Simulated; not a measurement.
# InBSiH3F: results and run times by method

InBSiH3F (SMILES B[SiH-][In+][F]) has 7 atoms, and is taken here as neutral and with spin multiplicity 1. A run at the r²SCAN-D4/def2-SVP level (87 basis functions) needed 2.5 s, on 1 thread of an Arm Neoverse V2.

Neighbour distances include: In–Si 2.92 Å, In–F 2.13 Å, B–Si 1.91 Å, Si–H 1.48 Å. Single points, computed with an electronic-structure code. Each run used 1 thread of an Arm Neoverse V2.

| Method | Basis | Energy (hartree) | Wall time | Notes |
| --- | --- | --- | --- | --- |
| r²SCAN-D4 | def2-SVP (87 functions) | −605.88493 | 2.5 s | no search from other starts; core potential |
| HF | STO-3G (49 functions) | −6092.50083 | 0.84 s |  |

No cost ratio is given, since the runs differ in settings.

The r²SCAN-D4/def2-SVP run was launched with `dft run input.yaml --threads 1 --pin off --max-ram 2610MiB --events-out events.jsonl --progress --plain --runs-dir runs`.

Each time is the wall time of a single run on a host shared with other jobs, which makes it rough. The program was a development build of December 2026, and later builds may differ in speed. Unless noted, its times include a search for a lower state from other starts. The results hold for the settings shown, and need not be converged.
